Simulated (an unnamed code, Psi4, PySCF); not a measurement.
# What PBE and CCSDT(Q) cost for NaCl

NaCl has 2 atoms, and is taken here as neutral and with spin multiplicity 1. A run at the CCSDT(Q)/cc-pVTZ level (68 basis functions) took 23 s in the unnamed code, on 1 thread of an AMD EPYC 7R13 (Zen 3).

Neighbour distances: Na–Cl 2.39 Å. Single points, run with the unnamed code.

| Method | Basis | Energy (hartree) | Correlation energy (hartree) | HOMO–LUMO gap (eV) | Dipole (D) | Wall time | Hardware | Notes |
| --- | --- | --- | --- | --- | --- | --- | --- | --- |
| LDA | cc-pVTZ (68 functions) | −620.24830 | – | – | – | 2.1 s | 1 thread, AMD EPYC 7R13 (Zen 3) |  |
| PBE | cc-pVTZ (68 functions) | −622.27996 | – | 2.88 | – | 1.1 s | 1 thread, AMD EPYC 7R13 (Zen 3) |  |
| B97M-V | cc-pVTZ (68 functions) | −622.42962 | – | – | – | 3.5 s | 1 thread, AMD EPYC 7R13 (Zen 3) |  |
| r²SCAN | cc-pVTZ (68 functions) | −622.52729 | – | – | 8.94 | 2.7 s | 1 thread, AMD EPYC 7R13 (Zen 3) | also forces |
| HF | cc-pVTZ (68 functions) | −621.45375 | – | – | – | 0.53 s | 1 thread, AMD EPYC 7R13 (Zen 3) | unrestricted |
| B3LYP | cc-pVTZ (68 functions) | −622.61751 | – | – | – | 1.3 s | 1 thread, AMD EPYC 7R13 (Zen 3) |  |
| CAM-B3LYP | cc-pVTZ (68 functions) | −622.59410 | – | – | – | 1.3 s | 1 thread, AMD EPYC 7R13 (Zen 3) |  |
| HSE06 | cc-pVTZ (68 functions) | −622.32077 | – | – | – | 1.2 s | 1 thread, AMD EPYC 7R13 (Zen 3) |  |
| PBE-QIDH | cc-pVTZ (68 functions) | −622.15864 | – | – | – | 1.5 s | 1 thread, AMD EPYC 7R13 (Zen 3) | 10 frozen orbitals |
| RPA@PBE | cc-pVTZ (68 functions) | −621.76921 | −0.32891 | – | – | 2.1 s | 1 thread, AMD EPYC 7R13 (Zen 3) | 10 frozen orbitals |
| CCSD(T) | cc-pVTZ (68 functions) | −621.67869 | −0.22491 | – | – | 2.6 s | 1 thread, AMD EPYC 7R13 (Zen 3) | 10 frozen orbitals; also forces |
| CCSD(T) | cc-pVQZ (118 functions) | −621.70689 | −0.24806 | – | – | 5.5 s | 1 thread, AMD EPYC 7R13 (Zen 3) | 10 frozen orbitals |
| BCCD(T) | cc-pVTZ (68 functions) | −621.67871 | −0.22493 | – | – | 2.8 s | 1 thread, AMD EPYC 7R13 (Zen 3) | 10 frozen orbitals |
| CCSDT(Q) | cc-pVTZ (68 functions) | −621.67944 | −0.22565 | – | – | 23 s | 1 thread, AMD EPYC 7R13 (Zen 3) | 10 frozen orbitals |
| CCSDTQ | 6-31G (26 functions) | −621.44276 | −0.05147 | – | – | 4.9 s | 1 thread, AMD EPYC 7R13 (Zen 3) | 10 frozen orbitals |
| full CI | STO-3G (18 functions) | −614.52499 | – | – | – | 0.59 s | 1 thread, AMD EPYC 7R13 (Zen 3) | 10 frozen orbitals |
| full CI | 6-31G* (38 functions) | −621.55000 | – | – | – | 24 s | 1 × NVIDIA H100 + 2 threads, AMD EPYC 7R13 (Zen 3) | 10 frozen orbitals |

On like hardware and at like settings, HSE06/cc-pVTZ took about 0.33 times as long as B97M-V/cc-pVTZ, and PBE-QIDH/cc-pVTZ about 0.43 times. A ratio under one can come from fewer iterations or a quieter host. No ratio to B97M-V/cc-pVTZ is drawn for some of the others, because of different hardware or settings or possibly different loads on the hosts. CCSDT(Q)/cc-pVTZ lies 0.75 millihartree below CCSD(T)/cc-pVTZ. A busy host probably lengthened several of these runs.

Neighbour distances at the start: Na–Cl 2.36 Å. Geometry optimisations, computed with the unnamed code.

| Method | Basis | Energy (hartree) | Correlation energy (hartree) | Dipole (D) | Wall time | Hardware | Notes |
| --- | --- | --- | --- | --- | --- | --- | --- |
| PBE-D4 | def2-TZVPP (74 functions) | −622.26878 | – | 8.38 | 2.2 s | 2 threads, Arm Neoverse V1 |  |
| r²SCAN-D4 | def2-TZVPP (74 functions) | −622.51547 | – | 8.81 | 4.7 s | 2 threads, Arm Neoverse V1 |  |
| B3LYP-D4 | def2-TZVPP (74 functions) | −622.60613 | – | 8.59 | 2.7 s | 2 threads, Arm Neoverse V1 |  |
| B2PLYP | def2-TZVPP (74 functions) | −622.37752 | – | – | 6.7 s | 2 threads, Arm Neoverse V1 | 6 frozen orbitals |
| MP2 | def2-TZVPP (74 functions) | −621.80290 | −0.36327 | – | 3.6 s | 1 thread, Intel Xeon Platinum 8375C (Ice Lake) | 6 frozen orbitals |
| CCSD(T) | cc-pV(T+d)Z | −621.72267 | −0.26786 | – | 18 s | 2 threads, Arm Neoverse V2 | 6 frozen orbitals |

No ratio to PBE-D4/def2-TZVPP is drawn for the higher levels, because of different hardware or settings or possibly different numbers of steps.

Neighbour distances: Na–Cl 2.36 Å. Single points, computed with PySCF 2.14.0. Settings: STO-6G (18 functions). Each run used 1 thread of an Arm Neoverse V1.

| Method | Energy (hartree) | Correlation energy (hartree) | HOMO–LUMO gap (eV) | Dipole (D) | Notes |
| --- | --- | --- | --- | --- | --- |
| PBE | −620.00537 | – | 5.35 | 9.13 |  |
| r²SCAN | −620.30945 | – | 6.95 | 9.49 |  |
| B3LYP | −620.33347 | – | 7.23 | 9.27 |  |
| B2PLYP | −620.06423 | – | – | – | 6 frozen orbitals |
| MP2 | −619.34975 | −0.04168 | – | – | 6 frozen orbitals |
| CISD | −619.35084 | −0.04277 | – | – | 6 frozen orbitals |
| CCSD(T) | −619.35288 | −0.04480 | – | – | 6 frozen orbitals |
| CCSDTQ | −619.35275 | −0.04467 | – | – | 6 frozen orbitals |

No ratio to PBE is drawn for the higher levels, because of a very short run. CCSDTQ lies 0.13 millihartree above CCSD(T).

The geometry is the same as just above. Single points, computed with Psi4 1.11. Settings: aug-cc-pVTZ (100 functions).

| Method | Energy (hartree) | Correlation energy (hartree) | HOMO–LUMO gap (eV) | Dipole (D) | Hardware | Notes |
| --- | --- | --- | --- | --- | --- | --- |
| BLYP | −622.58687 | – | 2.79 | 8.49 | 1 thread, AMD EPYC (Zen 3) |  |
| r²SCAN | −622.52833 | – | 3.98 | 8.94 | 1 thread, AMD EPYC (Zen 3) |  |
| HF | −621.45472 | – | 9.07 | 9.31 | 1 thread, Intel Xeon 6975P-C (Granite Rapids) | also forces |
| ωB97M-V | −622.55267 | – | 7.74 | 8.90 | 1 thread, AMD EPYC 7R43 (Zen 3) |  |
| B2PLYP | −622.34919 | – | – | – | 1 thread, AMD EPYC 7R43 (Zen 3) | 6 frozen orbitals; density fitting for correlation |
| MP2 | −621.67441 | −0.21969 | – | – | 1 thread, Intel Xeon 6975P-C (Granite Rapids) | 6 frozen orbitals |
| MP3 | −621.69200 | −0.23728 | – | – | 1 thread, Intel Xeon 6975P-C (Granite Rapids) | 6 frozen orbitals |
| CCSD(T) | −621.70002 | −0.24530 | – | – | 1 thread, AMD EPYC 7R43 (Zen 3) | 6 frozen orbitals |

MP2 gives 90 % of the correlation energy of CCSD(T).

The CCSDT(Q)/cc-pVTZ run was launched with `dft run in.yaml --threads 1 --pin off --events-out ev --progress --plain --max-ram 4096MiB --backend cpu`.

Times are wall-clock times, each measured once on a host shared with other jobs, which makes it rough. Other jobs may have used the GPU too. The times of the unnamed code are those of a development build of December 2026. Unless noted, its times include a search for a lower state from other starts. The results hold for the settings shown, and need not be converged.
